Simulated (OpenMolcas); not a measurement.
Timings for C6H8: PBE, B3LYP and more

C6H8 (SMILES C1=CC2CC2C1) has 14 atoms, and is taken here as neutral and with spin multiplicity 3, which need not be its ground state. A run at the B3LYP/6-31G* level (100 basis functions) needed 2.2 min in OpenMolcas, on 1 thread of an Arm Neoverse V1. Every run below took under five minutes.

Neighbour distances: C–C 1.33 to 1.52 Å, C–H 1.08 to 1.10 Å. Single points, computed with OpenMolcas 26.06. Settings: 6-31G* (100 functions); unrestricted. Each one ran with 1 thread of an Arm Neoverse V1.

Method  Energy (hartree)  Dipole (D)  Wall time
PBE     −232.91893        0.65        2.3 min
SVWN5   −231.04320        0.80        79 s
M06-L   −233.20979        0.50        3.5 min
r²SCAN  −233.10039        0.49        3.8 min
HF      −231.68643        0.18        15 s
B3LYP   −233.23827        0.52        2.2 min
M06-2X  −233.12427        0.35        3.1 min
PBE0    −232.96497        0.47        1.8 min

With matching settings and hardware, r²SCAN took about 1.6 times as long as PBE, and PBE0 about 0.78 times. A ratio under one can come from fewer iterations or a quieter host.

The B3LYP run was launched with:
    pymolcas run.inp > run.log

Times are wall-clock times, each measured once on a host shared with other jobs, which makes it rough. Results belong to these settings; their convergence is not shown here.
